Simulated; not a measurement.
# How long does HSE06 take for Ga32AlO48?

The system is a supercell of composition Ga32AlO48 with a charge of +3 per cell. A run at the HSE06 level (81 atoms, 1×1×1 k mesh) needed 2.4 min, on 8 threads of an Arm Neoverse V1, building on an earlier run. Every run below took under five minutes.

Cell: 81 atoms, edges of 10.798 Å, angles of 55.9°, 9.94 Å³ per atom. Single points with forces, run with an electronic-structure code. Settings: a 1×1×1 k mesh; no spin polarisation. Each one ran with 8 threads of an Arm Neoverse V1.

| Method | Basis | Gap (eV) | Largest force (eV/Å) | Wall time | Notes |
| --- | --- | --- | --- | --- | --- |
| PBE | PAW (an earlier set), 420 eV | 2.46 | 0.017 | 4.5 s | started from an earlier run |
| r²SCAN | PAW (an earlier set), 500 eV | 3.14 | 0.163 | 17 s |  |
| HSE06 | PAW (an earlier set), 420 eV | 4.22 | 0.200 | 2.4 min | started from an earlier run; also populations and analysis of states |

No ratio to PBE is drawn for r²SCAN or HSE06, since the runs differ in settings. The gap is 1.76 eV wider with HSE06 than with PBE.

The HSE06 run was launched with `dft run input.yaml --threads 8 --pin off --max-ram 19783MiB --backend cpu --events-out ev --progress --plain --runs-dir out`.

Times are wall-clock times, each measured once on a shared host, where other jobs can slow it. The program was a development build of December 2026, and later builds may differ in speed. Gaps lie between the cell's highest filled and lowest empty level on the k mesh. The 1×1×1 mesh is coarse, and a denser one would cost more. The results hold for the settings shown, and need not be converged.
